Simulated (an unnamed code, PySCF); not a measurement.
# Timings for C6H6FNO: r²SCAN, CCSD(T) and more

C6H6FNO (SMILES COc1cccc(F)n1) has 15 atoms, and is taken here as neutral and with spin multiplicity 1. A run at the CCSD(T)/def2-SVP level (156 basis functions) needed 2.5 min in the unnamed code, on 2 threads of an Arm Neoverse V1.

Neighbour distances include: C–F 1.33 Å, C–O 1.33 to 1.41 Å, C–N 1.31 to 1.32 Å, C–C 1.39 to 1.40 Å. Single points, computed with the unnamed code. Hardware for each run: 2 threads of an Arm Neoverse V1.
- MP2 (def2-TZVPP, 363 functions; 9 frozen orbitals): 34 s; energy −461.25149 hartree, correlation energy −1.61994 hartree
- CCSD(T) (def2-SVP, 156 functions; 9 frozen orbitals): 2.5 min; energy −460.49352 hartree, correlation energy −1.39407 hartree

No cost ratio is given, since the runs differ in settings.

Another geometry was used too. Neighbour distances include: C–F 1.34 Å, C–O 1.34 to 1.42 Å, C–N 1.32 to 1.33 Å, C–C 1.38 to 1.40 Å. NMR calculation, computed with PySCF 2.14.0 (with in-house routines). Settings: pcSseg-1 (183 functions); density fitting; PBE0. Result: mean C shielding 59.6 ppm, mean H shielding 26.12 ppm, HOMO–LUMO gap 6.16 eV.

Neighbour distances include: C–F 1.34 Å, C–O 1.34 to 1.42 Å, C–N 1.32 to 1.33 Å, C–C 1.38 to 1.40 Å. Single point, run with the unnamed code. Settings: def2-SVP (156 functions); no search from other starts. r²SCAN-D4 took 4.8 s on 2 threads of an Arm Neoverse V1. Result: energy −461.48285 hartree, HOMO–LUMO gap 4.55 eV.

The CCSD(T)/def2-SVP run was launched with `dft run input.yaml --threads 2 --pin off --max-ram 5220MiB --events-out events.jsonl --progress --plain --runs-dir runs`.

Times are wall-clock times, each measured once on a shared host, where other jobs can slow it. The unnamed code was a development build of December 2026, and later builds may differ in speed. Unless noted, its times include a search for a lower state from other starts. The results hold for the settings shown, and need not be converged.
